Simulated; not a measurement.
GeSi2H6F2 at 3 levels of theory: results, times and hardware

GeSi2H6F2 (SMILES F[SiH2][GeH2][SiH2]F) has 11 atoms, and is taken here as neutral and with spin multiplicity 1. A run at the CCSD(T)/def2-SVP level (126 basis functions) needed 29 s, on 2 threads of an Intel Xeon Platinum 8259CL (Cascade Lake). Every run below took under a minute.

Neighbour distances: Ge–Si 2.38 Å, Si–F 1.63 Å, Ge–H 1.54 Å, Si–H 1.49 Å. Single points, run with an electronic-structure code. Hardware for each run: 2 threads of an Intel Xeon Platinum 8259CL (Cascade Lake).

Method   Basis                       Energy (hartree)  Correlation energy (hartree)  Wall time  Notes
MP2      def2-TZVPP (278 functions)  −2856.84904       −1.00514                      16 s       21 frozen orbitals
CCSD(T)  def2-SVP (126 functions)    −2855.96411       −0.86064                      29 s       21 frozen orbitals

No ratio is drawn from the two times, since the runs differ in settings.

Another geometry was used too. Neighbour distances: Ge–Si 2.33 Å, Si–F 1.61 Å, Ge–H 1.51 Å, Si–H 1.46 Å. Single point, run with an electronic-structure code. Settings: def2-SVP (126 functions); no search from other starts. r²SCAN-D4 took 3.0 s on 2 threads of an Intel Xeon Platinum 8259CL (Cascade Lake). Result: energy −2858.63584 hartree, HOMO–LUMO gap 5.72 eV.

The CCSD(T)/def2-SVP run was launched with:
    dft run input.yaml --threads 2 --pin off --max-ram 6090MiB --events-out events.jsonl --progress --plain --runs-dir runs

Times are wall-clock times, each measured once on a shared host, where other jobs can slow it. The times of the program are those of a development build of December 2026. Unless noted, its times include a search for a lower state from other starts. Results belong to these settings; their convergence is not shown here.
